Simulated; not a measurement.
# What PBE and CCSDT(Q) cost for WHO2

WHO2 has 4 atoms, and is taken here as neutral and with spin multiplicity 4, which need not be its ground state. A run at the CCSDT(Q)/def2-SVP level (65 basis functions) took 58 s, on one NVIDIA H100 GPU and 2 threads of an AMD EPYC 7R13 (Zen 3).

Neighbour distances: W–O 1.70 Å, W–H 1.73 Å. Single points, computed with an electronic-structure code. Settings: def2-SVP (65 functions); unrestricted; core potential.

| Method | Energy (hartree) | Correlation energy (hartree) | Dipole (D) | Wall time | Hardware | Notes |
| --- | --- | --- | --- | --- | --- | --- |
| PBE | −217.81806 | – | – | 19 s | 1 thread, AMD EPYC 7R13 (Zen 3) |  |
| r²SCAN | −217.88501 | – | 0.93 | 29 s | 1 thread, AMD EPYC 7R13 (Zen 3) | also forces |
| HF | −216.46004 | – | – | 4.9 s | 1 thread, AMD EPYC 7R13 (Zen 3) |  |
| B3LYP | −217.93712 | – | – | 7.0 s | 1 thread, AMD EPYC 7R13 (Zen 3) |  |
| ωB97M-V | −217.75938 | – | 1.14 | 40 s | 1 thread, AMD EPYC 7R13 (Zen 3) | also forces |
| ωB97X-V | −217.80430 | – | – | 33 s | 1 thread, AMD EPYC 7R13 (Zen 3) |  |
| B2PLYP | −217.57955 | – | – | 21 s | 1 thread, AMD EPYC 7R13 (Zen 3) | 6 frozen orbitals |
| RPA@PBE | −217.21578 | −0.83874 | – | 20 s | 1 thread, AMD EPYC 7R13 (Zen 3) | 6 frozen orbitals |
| CCSD(T) | −217.01112 | −0.55108 | – | 66 s | 1 thread, AMD EPYC 7R13 (Zen 3) | 6 frozen orbitals; also forces |
| CCSDT(Q) | −217.01635 | −0.55631 | – | 58 s | 1 × NVIDIA H100 + 2 threads, AMD EPYC 7R13 (Zen 3) | 6 frozen orbitals |

No ratio to PBE is drawn for the higher levels, because of different hardware or settings or searches for a lower state. CCSDT(Q) lies 5.23 millihartree below CCSD(T). The T1 diagnostic reaches 0.047, so coupled cluster is less dependable here than usual.

The CCSDT(Q) run was launched with `dft run in.yaml --threads 2 --pin off --events-out ev --progress --plain --max-ram 24576MiB --backend cuda --devices 0, --max-vram 18GiB`.

Each time is the wall time of a single run on a host shared with other jobs, which makes it rough. Other jobs may have used the GPU too. The program was a development build of December 2026, and later builds may differ in speed. Unless noted, its times include a search for a lower state from other starts. The results hold for the settings shown, and need not be converged.
